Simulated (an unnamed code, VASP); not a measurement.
# How long does r²SCAN take for TiCuF4?

The system is a crystal of composition TiCuF4. A run at the r²SCAN level (6 atoms, 10×10×6 k mesh) took 2.3 min in the unnamed code, on 1 thread of an Arm Neoverse V1.

Starting cell: 6 atoms, space group P4/mmm, edges of 3.563, 3.563 and 5.350 Å, angles of 90°, 11.32 Å³ per atom. Relaxation of cell and atoms, run with VASP 6.6.1. Further output: populations. Settings: plane waves to 600 eV with PAW (Cu, F, Ti_sv); a 10×10×6 k mesh; spin-polarised; PBE, with 1 MPI rank on an AMD EPYC (Zen 5). Result: relaxed volume 11.34 Å³/atom, no gap, net moment 1.00 μB.

Another cell: 6 atoms, space group P4/mmm, edges of 3.567, 3.567 and 5.357 Å, angles of 90°, 11.36 Å³ per atom. Single point with forces, stress and populations, computed with the unnamed code. Settings: plane waves to 500 eV with PAW; a 10×10×6 k mesh; spin-polarised. r²SCAN took 2.3 min on 1 thread of an Arm Neoverse V1. Result: gap 0.11 eV, pressure −5.0 GPa, largest force 0.056 eV/Å, net moment 1.00 μB.

The r²SCAN run was launched with `dft run input.yaml --threads 1 --pin off --max-ram 2560MiB --backend cpu --events-out ev --progress --plain --runs-dir out`.

Times are wall-clock times, each measured once on a host shared with other jobs, which makes it rough. The unnamed code was a development build of December 2026, and later builds may differ in speed. With spin, its times can include a search for a lower state. Gaps are read on the k mesh, which can miss the band edges. Some runs may not have reached the lowest state. The results hold for the settings shown, and need not be converged.
